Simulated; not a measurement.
# How long does r²SCAN take for NbPd2?

The system is a crystal of composition NbPd2. A relaxation of cell and atoms at the r²SCAN level (3 atoms, 11×11×11 k mesh) needed 76 s, on 2 threads of an Arm Neoverse V2. Every run below took under five minutes.

Starting cell: 3 atoms, space group Immm, edges of 4.869 Å, angles of 146.1°, 132.2° and 59.8°, 15.73 Å³ per atom. Relaxations of cell and atoms, computed with an electronic-structure code. Settings: no spin polarisation.

| Method | Basis | k mesh | Relaxed volume (Å³/atom) | Gap (eV) | Wall time | Hardware |
| --- | --- | --- | --- | --- | --- | --- |
| PBE | PAW, 420 eV | 11×11×11 | 15.89 | none | 37 s | 2 threads, Arm Neoverse V2 |
| RPBE | PAW, 420 eV | 11×11×11 | 16.23 | none | 45 s | 2 threads, Arm Neoverse V2 |
| r²SCAN | PAW, 500 eV | 11×11×11 | 15.58 | none | 76 s | 2 threads, Arm Neoverse V2 |
| r²SCAN | PAW, 500 eV | 16×16×16 | 15.58 | none | 4.2 min | 2 threads, Arm Neoverse V1 |

No ratio to PBE is drawn for r²SCAN (11×11×11 mesh) or r²SCAN (16×16×16 mesh), since the runs differ in hardware or settings.

The r²SCAN (11×11×11 mesh) run was launched with `dft run input.yaml --threads 2 --pin off --max-ram 5632MiB --backend cpu --events-out ev --progress --plain --runs-dir out`.

Times are wall-clock times, each measured once on a host shared with other jobs, which makes it rough. The program was a development build of December 2026, and later builds may differ in speed. The results hold for the settings shown, and need not be converged.
